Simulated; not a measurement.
What PBE and CCSD(T) cost for CH7FMgSi

CH7FMgSi has 11 atoms, and is taken here as neutral and with spin multiplicity 1. A run at the CCSD(T)/def2-TZVPP level (234 basis functions) needed 2.5 min, on 4 threads of an Arm Neoverse V1. Every run below took under five minutes.

Neighbour distances include: Mg–Si 2.62 Å, Mg–F 2.17 Å, Mg–C 2.08 Å, Si–H 1.49 to 1.54 Å. Single points, computed with an electronic-structure code. Each run used 4 threads of an Arm Neoverse V1.

Method     Basis                       Energy (hartree)  Correlation energy (hartree)  HOMO–LUMO gap (eV)  Wall time  Notes
BLYP-D4    def2-TZVPP (234 functions)  −631.77004        –                             –                   2.0 s
PBE-D4     def2-TZVPP (234 functions)  −631.36610        –                             –                   1.8 s
B97M-V     def2-TZVPP (234 functions)  −631.64164        –                             –                   8.5 s
r²SCAN-D4  def2-TZVPP (234 functions)  −631.67390        –                             –                   4.0 s
HF         STO-3G (35 functions)       −622.20069        –                             –                   0.10 s
B3LYP-D4   def2-TZVPP (234 functions)  −631.86006        –                             –                   2.2 s
PBE0-D4    def2-TZVPP (234 functions)  −631.42276        –                             5.83                2.4 s
ωB97M-V    def2-TZVPP (234 functions)  −631.69353        –                             –                   8.0 s
B2PLYP     def2-TZVPP (234 functions)  −631.51022        –                             –                   4.6 s      8 frozen orbitals
MP2        def2-QZVPP (457 functions)  −630.88733        −0.88628                      –                   17 s       8 frozen orbitals
RPA@PBE    def2-TZVPP (234 functions)  −631.25838        −1.32861                      –                   4.8 s      8 frozen orbitals
CCSD(T)    def2-TZVPP (234 functions)  −630.84896        −0.87230                      –                   2.5 min    8 frozen orbitals

At the same numerical settings on the same kind of machine, B2PLYP/def2-TZVPP took about 2.5 times as long as PBE-D4/def2-TZVPP, RPA@PBE/def2-TZVPP about 2.7 times and CCSD(T)/def2-TZVPP about 82 times. No ratio to PBE-D4/def2-TZVPP is drawn for MP2/def2-QZVPP, since the runs differ in settings.

The CCSD(T)/def2-TZVPP run was launched with:
    dft run in.yaml --threads 4 --pin off --events-out ev --progress --plain --max-ram 9574MiB

Times are wall-clock times, each measured once on a shared host, where other jobs can slow it. The program was a development build of December 2026, and later builds may differ in speed. Unless noted, its times include a search for a lower state from other starts. Results belong to these settings; their convergence is not shown here.
